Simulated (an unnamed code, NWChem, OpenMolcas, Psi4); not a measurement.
# CH3BCl at 16 levels of theory: results, times and hardware

CH3BCl (SMILES C[B]Cl) has 6 atoms, and is taken here as neutral and with spin multiplicity 2. A run at the CCSD(T)/aug-cc-pVDZ level (100 basis functions) finished in 87 s in the unnamed code, on 1 thread of an Intel Xeon Platinum 8259CL (Cascade Lake).

Neighbour distances: B–Cl 1.73 Å, B–C 1.54 Å, C–H 1.09 to 1.10 Å. Single points, computed with the unnamed code. Settings: aug-cc-pVDZ (100 functions); unrestricted. Each run used 1 thread of an Intel Xeon Platinum 8259CL (Cascade Lake).

| Method | Energy (hartree) | Correlation energy (hartree) | Wall time | Notes |
| --- | --- | --- | --- | --- |
| PBE | −524.65163 | – | 17 s |  |
| revPBE | −524.84018 | – | 11 s |  |
| r²SCAN | −524.87133 | – | 20 s |  |
| HF | −523.79765 | – | 9.0 s |  |
| B3LYP | −524.96122 | – | 22 s |  |
| PBE0 | −524.70583 | – | 20 s |  |
| ωB97M-V | −524.87530 | – | 78 s |  |
| B2PLYP | −524.72009 | – | 26 s | 7 frozen orbitals |
| MP2 | −524.15530 | −0.35765 | 9.0 s | 7 frozen orbitals |
| RPA@PBE | −524.38564 | −0.61243 | 24 s | 7 frozen orbitals |
| CCSD(T) | −524.20432 | −0.40667 | 87 s | 7 frozen orbitals |

No ratio to PBE is drawn for the higher levels, because of different settings or searches for a lower state. MP2 gives 88 % of the correlation energy of CCSD(T).

The geometry is the same as above. Single points, computed with Psi4 1.11. Settings: aug-cc-pVDZ (100 functions); unrestricted.

| Method | Energy (hartree) | Correlation energy (hartree) | Dipole (D) | Hardware | Notes |
| --- | --- | --- | --- | --- | --- |
| revPBE | −524.84018 | – | 1.37 | 1 thread, AMD EPYC 7R43 (Zen 3) | also forces |
| M06-L | −524.93122 | – | 1.43 | 1 thread, AMD EPYC 7R43 (Zen 3) | also forces |
| HF | −523.79765 | – | 1.49 | 1 thread, AMD EPYC 7R43 (Zen 3) | also forces |
| HSE06 | −524.72963 | – | 1.42 | 1 thread, AMD EPYC 7R43 (Zen 3) | also forces |
| DSD-PBEP86 | −524.45120 | – | – | 1 thread, Intel Xeon 6975P-C (Granite Rapids) | 7 frozen orbitals; density fitting for correlation |
| MP2 | −524.15530 | −0.35765 | – | 1 thread, AMD EPYC 7R43 (Zen 3) | 7 frozen orbitals |
| MP3 | −524.18848 | −0.39083 | – | 1 thread, Intel Xeon 6975P-C (Granite Rapids) | 7 frozen orbitals |
| CCSD | −524.19170 | −0.39406 | – | 1 thread, Intel Xeon 6975P-C (Granite Rapids) | 7 frozen orbitals |

MP2 gives 91 % of the correlation energy of CCSD.

The geometry is the same as above. Single points, computed with OpenMolcas 26.06. Settings: aug-cc-pVDZ (100 functions); unrestricted. Hardware for each run: 1 thread of an AMD EPYC 9R45 (Zen 5).

| Method | Energy (hartree) | Dipole (D) | Notes |
| --- | --- | --- | --- |
| PBE | −524.65163 | 1.38 | also forces |
| r²SCAN | −524.87130 | 1.42 |  |
| HF | −523.79765 | 1.49 | also forces |
| B3LYP | −524.96122 | 1.37 | also forces |

The geometry is the same as above. Single points with forces, computed with NWChem 7.3.0. Settings: unrestricted.

| Method | Basis | Energy (hartree) | Correlation energy (hartree) | Dipole (D) | Hardware | Notes |
| --- | --- | --- | --- | --- | --- | --- |
| PBE | pcseg-1 (61 functions) | −524.61202 | – | 1.52 | 1 thread, Intel Xeon Platinum 8488C (Sapphire Rapids) |  |
| HF | aug-cc-pVDZ (100 functions) | −523.79765 | – | 1.49 | 1 thread, Intel Xeon 6975P-C (Granite Rapids) |  |
| PBE0 | def2-SVP (61 functions) | −524.50161 | – | 1.38 | 1 thread, Intel Xeon Platinum 8488C (Sapphire Rapids) |  |
| MP2 | aug-cc-pVDZ (100 functions) | −524.15530 | −0.35765 | – | 1 thread, Intel Xeon 6975P-C (Granite Rapids) | 7 frozen orbitals |

No ratio to PBE/pcseg-1 is drawn for PBE0/def2-SVP or MP2/aug-cc-pVDZ, since the runs differ in hardware or settings.

The CCSD(T)/aug-cc-pVDZ run was launched with `dft run molecule.yaml --threads 1 --pin off --max-ram 3480MiB --events-out events.jsonl --progress --plain --runs-dir runs`.

Times are wall-clock times, each measured once on a shared host, where other jobs can slow it. The times of the unnamed code are those of a development build of December 2026. Unless noted, its times include a search for a lower state from other starts. Results belong to these settings; their convergence is not shown here.
